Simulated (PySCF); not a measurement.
# C2H12BGeNSi: results and run times by method

C2H12BGeNSi (SMILES CB(C)[N]([SiH3])[GeH3]) has 18 atoms, and is taken here as neutral and with spin multiplicity 1. An NMR calculation at the B3LYP/pcSseg-1 level (193 basis functions) needed 29 s in PySCF, on 1 thread of an Arm Neoverse V1. Every run below took under a minute.

Neighbour distances include: Ge–N 1.87 Å, Si–N 1.76 Å, B–N 1.43 Å, B–C 1.59 Å. NMR calculations, computed with PySCF 2.14.0 (with in-house routines). Settings: pcSseg-1 (193 functions); density fitting. Each one ran with 1 thread of an Arm Neoverse V1.

| Method | Mean C shielding (ppm) | Mean H shielding (ppm) | HOMO–LUMO gap (eV) | Wall time | Notes |
| --- | --- | --- | --- | --- | --- |
| B3LYP | 169.6 | 28.73 | 7.64 | 29 s |  |
| PBE0 | 174.3 | 28.57 | 8.06 | 38 s | also field gradients and fields on a grid |

No cost ratio is given, since the runs differ in settings.

Each time is the wall time of a single run on a host shared with other jobs, which makes it rough. Results belong to these settings; their convergence is not shown here.
